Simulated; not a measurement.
# The cost of calculations on BSiNH5Cl3

BSiNH5Cl3 (SMILES Cl[BH2-][NH2+][SiH](Cl)Cl) has 11 atoms, and is taken here as neutral and with spin multiplicity 1. A run at the CCSD(T)/def2-SVP level (125 basis functions) finished in 17 s, on 2 threads of an Arm Neoverse V2. Every run below took under a minute.

Neighbour distances include: Si–Cl 2.04 to 2.06 Å, B–Cl 1.87 Å, Si–N 1.82 Å, B–N 1.63 Å. Single points, run with an electronic-structure code. Each one ran with 2 threads of an Arm Neoverse V2.
- MP2 (def2-TZVPP, 300 functions; 22 frozen orbitals): 10 s; energy −1750.76873 hartree, correlation energy −1.03021 hartree
- CCSD(T) (def2-SVP, 125 functions; 22 frozen orbitals): 17 s; energy −1749.92431 hartree, correlation energy −0.85817 hartree

No cost ratio is given, since the runs differ in settings.

Another geometry was used too. Neighbour distances include: Si–Cl 2.00 to 2.05 Å, B–Cl 1.85 Å, Si–N 1.83 Å, B–N 1.62 Å. Single point, run with an electronic-structure code. Settings: def2-SVP (125 functions); no search from other starts. r²SCAN-D4 took 2.9 s on 2 threads of an Arm Neoverse V2. Result: energy −1752.13130 hartree, HOMO–LUMO gap 6.05 eV.

The CCSD(T)/def2-SVP run was launched with `dft run input.yaml --threads 2 --pin off --max-ram 5220MiB --events-out events.jsonl --progress --plain --runs-dir runs`.

Each time is the wall time of a single run on a shared host, where other jobs can slow it. The program was a development build of December 2026, and later builds may differ in speed. Unless noted, its times include a search for a lower state from other starts. The results hold for the settings shown, and need not be converged.
